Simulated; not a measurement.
# Timings for Pd5Ge: PBE and r²SCAN

The system is a crystal of composition Pd5Ge. A run at the r²SCAN level (6 atoms, 6×6×8 k mesh) needed 17 s, on 1 thread of an Intel Xeon 6975P-C (Granite Rapids).

Starting cell: 6 atoms, space group P-62m, edges of 4.810, 4.810 and 4.565 Å, angles of 90°, 90° and 120°, 15.24 Å³ per atom. Relaxation of cell and atoms, computed with an electronic-structure code. Settings: plane waves to 420 eV with PAW; a 6×6×8 k mesh; no spin polarisation. PBE took 32 s on 1 thread of an Intel Xeon 6975P-C (Granite Rapids). Result: relaxed volume 15.20 Å³/atom, no gap.

Another cell: 6 atoms, space group P-62m, edges of 4.806, 4.806 and 4.559 Å, angles of 90°, 90° and 120°, 15.20 Å³ per atom. Single point with forces and stress, run with an electronic-structure code. Settings: plane waves to 500 eV with PAW; a 6×6×8 k mesh; no spin polarisation. r²SCAN took 17 s on 1 thread of an Intel Xeon 6975P-C (Granite Rapids). Result: no gap, pressure −4.7 GPa, largest force 0.058 eV/Å.

The r²SCAN run was launched with `dft run input.yaml --threads 1 --pin off --max-ram 2560MiB --backend cpu --events-out ev --progress --plain --runs-dir out`.

Times are wall-clock times, each measured once on a shared host, where other jobs can slow it. The times of the program are those of a development build of December 2026. Results belong to these settings; their convergence is not shown here.
